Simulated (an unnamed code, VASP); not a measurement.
# The cost of calculations on CaB

The system is a crystal of composition CaB. A relaxation of cell and atoms at the r²SCAN level (4 atoms, 5×5×5 k mesh) finished in 65 s in the unnamed code, on 1 thread of an Intel Xeon 6975P-C (Granite Rapids).

Starting cell: 4 atoms, space group Cmcm, edges of 3.641, 4.274 and 5.462 Å, angles of 113°, 90° and 90°, 19.56 Å³ per atom. Relaxation of cell and atoms, computed with the unnamed code. Further output: fields on a grid. Settings: plane waves to 500 eV with PAW; a 5×5×5 k mesh; no spin polarisation. r²SCAN took 65 s on 1 thread of an Intel Xeon 6975P-C (Granite Rapids). Result: relaxed volume 20.29 Å³/atom, no gap.

Starting cell: 4 atoms, space group Cmcm, edges of 3.629, 4.260 and 5.443 Å, angles of 113°, 90° and 90°, 19.36 Å³ per atom. Relaxation of the atoms, computed with VASP 6.6.1. Settings: plane waves to 520 eV with PAW (B, Ca_sv); a 7×6×6 k mesh; no spin polarisation; PBE. Result: no gap.

The r²SCAN run was launched with `dft run input.yaml --threads 1 --pin off --max-ram 2560MiB --backend cpu --events-out ev --progress --plain --runs-dir out`.

Each time is the wall time of a single run on a host shared with other jobs, which makes it rough. The unnamed code was a development build of December 2026, and later builds may differ in speed. The results hold for the settings shown, and need not be converged.
